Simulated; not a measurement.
# The cost of calculations on C2H5NSeSi

C2H5NSeSi (SMILES [SiH3]CN=C=[Se]) has 10 atoms, and is taken here as neutral and with spin multiplicity 1. A run at the CCSD(T)/def2-TZVPP level (253 basis functions) needed 4.0 min, on 4 threads of an Arm Neoverse V1.

Neighbour distances include: C–Se 1.73 Å, Si–C 1.90 Å, C–N 1.17 to 1.40 Å, Si–H 1.48 to 1.49 Å. Single points, computed with an electronic-structure code. Hardware for each run: 4 threads of an Arm Neoverse V1.

| Method | Basis | Energy (hartree) | Correlation energy (hartree) | HOMO–LUMO gap (eV) | Dipole (D) | Wall time | Notes |
| --- | --- | --- | --- | --- | --- | --- | --- |
| LDA | def2-TZVPP (253 functions) | −2819.29560 | – | 4.25 | – | 1.5 s |  |
| BLYP-D4 | def2-TZVPP (253 functions) | −2825.06241 | – | 4.27 | – | 2.3 s |  |
| B97M-V | def2-TZVPP (253 functions) | −2824.53074 | – | 4.73 | – | 11 s |  |
| r²SCAN-D4 | def2-TZVPP (253 functions) | −2824.94103 | – | 4.78 | 4.16 | 5.5 s | also forces |
| HSE06-D4 | def2-TZVPP (253 functions) | −2824.48200 | – | 5.42 | – | 4.1 s |  |
| PBE0-D4 | def2-TZVPP (253 functions) | −2824.49302 | – | 6.17 | – | 3.8 s |  |
| ωB97X-V | def2-TZVPP (253 functions) | −2824.73987 | – | 10.28 | – | 9.5 s |  |
| B2PLYP | def2-TZVPP (253 functions) | −2824.44410 | – | – | – | 7.0 s | 17 frozen orbitals |
| MP2 | def2-QZVPP (480 functions) | −2823.22564 | −1.25464 | – | – | 31 s | 17 frozen orbitals |
| RPA@PBE | def2-TZVPP (253 functions) | −2823.30226 | −1.46240 | – | – | 6.0 s | 17 frozen orbitals |
| CCSD(T) | def2-TZVPP (253 functions) | −2822.88968 | −0.98065 | – | – | 4.0 min | 17 frozen orbitals |

At the same numerical settings on the same kind of machine, B2PLYP/def2-TZVPP took about 4.8 times as long as LDA/def2-TZVPP, RPA@PBE/def2-TZVPP about 4.1 times and CCSD(T)/def2-TZVPP about 160 times. No ratio to LDA/def2-TZVPP is drawn for r²SCAN-D4/def2-TZVPP or MP2/def2-QZVPP, since the runs differ in settings.

The CCSD(T)/def2-TZVPP run was launched with `dft run in.yaml --threads 4 --pin off --events-out ev --progress --plain --max-ram 10444MiB`.

Each time is the wall time of a single run on a host shared with other jobs, which makes it rough. The program was a development build of December 2026, and later builds may differ in speed. Unless noted, its times include a search for a lower state from other starts. Results belong to these settings; their convergence is not shown here.
